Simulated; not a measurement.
# How long does r²SCAN take for SnGeNH2F?

SnGeNH2F has 6 atoms, and is taken here as neutral and with spin multiplicity 1. A run at the r²SCAN-D4/def2-SVP level (96 basis functions) needed 2.8 s, on 1 thread of an Intel Xeon Platinum 8259CL (Cascade Lake).

Neighbour distances include: Sn–Ge 3.16 Å, Sn–F 2.08 Å, Sn–N 2.22 Å, Ge–N 1.74 Å. No bond of normal length joins SnGeNHF and H, which come within 1.98 Å. Single points, run with an electronic-structure code. Each run used 1 thread of an Intel Xeon Platinum 8259CL (Cascade Lake).
- r²SCAN-D4 (def2-SVP, 96 functions; no search from other starts; core potential): 2.8 s; energy −2446.75610 hartree, HOMO–LUMO gap 3.83 eV
- HF (STO-3G, 57 functions): 1.4 s; energy −8167.90911 hartree

No cost ratio is given, since the runs differ in settings.

The r²SCAN-D4/def2-SVP run was launched with `dft run input.yaml --threads 1 --pin off --max-ram 2610MiB --events-out events.jsonl --progress --plain --runs-dir runs`.

Each time is the wall time of a single run on a shared host, where other jobs can slow it. The times of the program are those of a development build of December 2026. Unless noted, its times include a search for a lower state from other starts. Results belong to these settings; their convergence is not shown here.
